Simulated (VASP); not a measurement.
# LuSiO: results and run times by method

The system is a crystal of composition LuSiO. A run at the PBE0 level (6 atoms, 3×3×1 k mesh) took 19 min in VASP, with 1 MPI rank on a virtual AMD Turin.

Cell: 6 atoms, space group P4/nmm, edges of 3.219, 3.219 and 7.510 Å, angles of 90°, 12.97 Å³ per atom. Single point with forces and stress, computed with VASP 6.6.1. Settings: plane waves to 600 eV with PAW (Lu, O, Si); a 9×9×4 k mesh; no spin polarisation. PBE took 2.4 min with 1 MPI rank on an Intel Xeon. Result: no gap, pressure 20.9 GPa, largest force 0.088 eV/Å.

Another cell: 6 atoms, space group P4/nmm, edges of 3.758, 3.758 and 8.466 Å, angles of 90°, 19.92 Å³ per atom. Single point with forces and stress, run with VASP 6.6.1. Settings: plane waves to 520 eV with PAW (Lu, O, Si); a 3×3×1 k mesh; no spin polarisation. PBE0 took 19 min with 1 MPI rank on a virtual AMD Turin. Result: no gap, pressure −19.8 GPa, largest force 4.489 eV/Å.

The forces show that the atoms are well away from equilibrium. The time of PBE0 includes a first step with PBE, which took 41 s. A busy host probably lengthened the run of PBE0.

Each step of the PBE0 run was launched with `mpirun -np 1 vasp_std > vasp.out`.

Each time is the wall time of a single run on a shared host, where other jobs can slow it. The 3×3×1 mesh is coarse, and a denser one would cost more. The results hold for the settings shown, and need not be converged.
